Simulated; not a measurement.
# Timings for SiNH8OF: PBE, CCSD(T) and more

SiNH8OF has 12 atoms, and is taken here as neutral and with spin multiplicity 1. A run at the CCSD(T)/def2-TZVPP level (247 basis functions) took 85 s, on 4 threads of a virtual AMD Turin.

Neighbour distances: Si–F 1.63 Å, Si–H 1.48 to 1.50 Å, O–H 0.96 to 0.97 Å, N–H 1.01 to 1.02 Å. No bond of normal length joins SiH3F, NH3 and H2O, which come within 1.95 Å. The geometry need not be a minimum. Single points, computed with an electronic-structure code. Each one ran with 4 threads of a virtual AMD Turin.

| Method | Basis | Energy (hartree) | Correlation energy (hartree) | HOMO–LUMO gap (eV) | Wall time | Notes |
| --- | --- | --- | --- | --- | --- | --- |
| BLYP-D4 | def2-TZVPP (247 functions) | −524.25943 | – | – | 1.6 s |  |
| PBE-D4 | def2-TZVPP (247 functions) | −523.89918 | – | – | 1.6 s |  |
| B97M-V | def2-TZVPP (247 functions) | −524.15562 | – | – | 4.9 s |  |
| r²SCAN-D4 | def2-TZVPP (247 functions) | −524.16267 | – | – | 2.4 s |  |
| HF | STO-3G (32 functions) | −515.81153 | – | – | 0.20 s |  |
| B3LYP-D4 | def2-TZVPP (247 functions) | −524.34585 | – | – | 1.8 s |  |
| PBE0-D4 | def2-TZVPP (247 functions) | −523.93613 | – | 8.05 | 2.0 s |  |
| ωB97M-V | def2-TZVPP (247 functions) | −524.18958 | – | – | 4.5 s |  |
| B2PLYP | def2-TZVPP (247 functions) | −524.03136 | – | – | 3.7 s | 8 frozen orbitals |
| MP2 | def2-QZVPP (481 functions) | −523.50299 | −0.96609 | – | 19 s | 8 frozen orbitals |
| RPA@PBE | def2-TZVPP (247 functions) | −523.91105 | −1.44758 | – | 3.3 s | 8 frozen orbitals |
| CCSD(T) | def2-TZVPP (247 functions) | −523.47490 | −0.95878 | – | 85 s | 8 frozen orbitals |

On like hardware and at like settings, B2PLYP/def2-TZVPP took about 2.4 times as long as PBE-D4/def2-TZVPP, RPA@PBE/def2-TZVPP about 2.1 times and CCSD(T)/def2-TZVPP about 54 times. No ratio to PBE-D4/def2-TZVPP is drawn for MP2/def2-QZVPP, since the runs differ in settings.

The CCSD(T)/def2-TZVPP run was launched with `dft run in.yaml --threads 4 --pin off --events-out ev --progress --plain --max-ram 9574MiB`.

Each time is the wall time of a single run on a shared host, where other jobs can slow it. The times of the program are those of a development build of December 2026. Unless noted, its times include a search for a lower state from other starts. The results hold for the settings shown, and need not be converged.
